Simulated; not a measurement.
# C2H9ClSi: results and run times by method

C2H9ClSi has 13 atoms, and is taken here as neutral and with spin multiplicity 1. A run at the CCSD(T)/def2-TZVPP level (272 basis functions) finished in 22 s, on 8 threads of an Intel Xeon 6975P-C (Granite Rapids).

Neighbour distances: Si–Cl 2.05 Å, C–C 1.52 Å, Si–H 1.48 Å, C–H 1.09 Å. No bond of normal length joins SiH3Cl and C2H6, which come within 2.82 Å. The geometry need not be a minimum. Single points, computed with an electronic-structure code. Each one ran with 8 threads of an Intel Xeon 6975P-C (Granite Rapids).

| Method | Basis | Energy (hartree) | Correlation energy (hartree) | HOMO–LUMO gap (eV) | Wall time | Notes |
| --- | --- | --- | --- | --- | --- | --- |
| LDA | def2-TZVPP (272 functions) | −827.94201 | – | – | 0.55 s |  |
| PBE-D4 | def2-TZVPP (272 functions) | −830.94985 | – | – | 0.85 s |  |
| B97M-V | def2-TZVPP (272 functions) | −831.22201 | – | – | 2.5 s |  |
| r²SCAN-D4 | def2-TZVPP (272 functions) | −831.30107 | – | – | 1.3 s |  |
| HF | STO-3G (37 functions) | −820.27706 | – | – | 0.10 s |  |
| B3LYP-D4 | def2-TZVPP (272 functions) | −831.47607 | – | – | 0.95 s |  |
| PBE0-D4 | def2-TZVPP (272 functions) | −831.03867 | – | 8.92 | 1.2 s |  |
| ωB97M-V | def2-TZVPP (272 functions) | −831.29983 | – | – | 2.5 s |  |
| B2PLYP | def2-TZVPP (272 functions) | −831.07732 | – | – | 1.9 s | 12 frozen orbitals |
| MP2 | def2-QZVPP (524 functions) | −830.28075 | −0.74610 | – | 8.0 s | 12 frozen orbitals |
| RPA@PBE | def2-TZVPP (272 functions) | −830.69550 | −1.23413 | – | 1.7 s | 12 frozen orbitals |
| CCSD(T) | def2-TZVPP (272 functions) | −830.29732 | −0.78886 | – | 22 s | 12 frozen orbitals |

At the same numerical settings on the same kind of machine, B2PLYP/def2-TZVPP took about 0.77 times as long as B97M-V/def2-TZVPP, RPA@PBE/def2-TZVPP about 0.69 times and CCSD(T)/def2-TZVPP about 8.9 times. A ratio under one can come from fewer iterations or a quieter host. No ratio to B97M-V/def2-TZVPP is drawn for B3LYP-D4/def2-TZVPP or MP2/def2-QZVPP, because of different settings or a very short run.

The CCSD(T)/def2-TZVPP run was launched with `dft run in.yaml --threads 8 --pin off --events-out ev --progress --plain --max-ram 19148MiB`.

Times are wall-clock times, each measured once on a host shared with other jobs, which makes it rough. The times of the program are those of a development build of December 2026. Unless noted, its times include a search for a lower state from other starts. Results belong to these settings; their convergence is not shown here.
